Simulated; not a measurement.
# How long does CCSD(T) take for LiBSiH3O?

LiBSiH3O has 7 atoms, and is taken here as neutral and with spin multiplicity 2. A run at the CCSD(T)/def2-TZVPP level (165 basis functions) took 99 s, on 2 threads of an Arm Neoverse V2. Every run below took under five minutes.

Neighbour distances include: Si–O 1.58 Å, B–Si 1.90 Å, Li–O 1.64 Å, Si–H 1.50 Å. Single points, run with an electronic-structure code. Settings: def2-TZVPP (165 functions); unrestricted. Hardware for each run: 2 threads of an Arm Neoverse V2.
- PBE-D4: 3.7 s; energy −398.67776 hartree
- r²SCAN-D4: 8.5 s; energy −398.88973 hartree
- B3LYP-D4: 4.5 s; energy −399.01825 hartree
- PBE0-D4: 4.1 s; energy −398.71447 hartree
- ωB97M-V: 15 s; energy −398.90208 hartree
- CCSD(T) (7 frozen orbitals): 99 s; energy −398.30590 hartree, correlation energy −0.54122 hartree

No ratio to PBE-D4 is drawn for the higher levels, because of different settings or searches for a lower state.

The CCSD(T) run was launched with `dft run in.yaml --threads 2 --pin off --events-out ev --progress --plain --max-ram 4352MiB`.

Each time is the wall time of a single run on a host shared with other jobs, which makes it rough. The program was a development build of December 2026, and later builds may differ in speed. Unless noted, its times include a search for a lower state from other starts. Results belong to these settings; their convergence is not shown here.
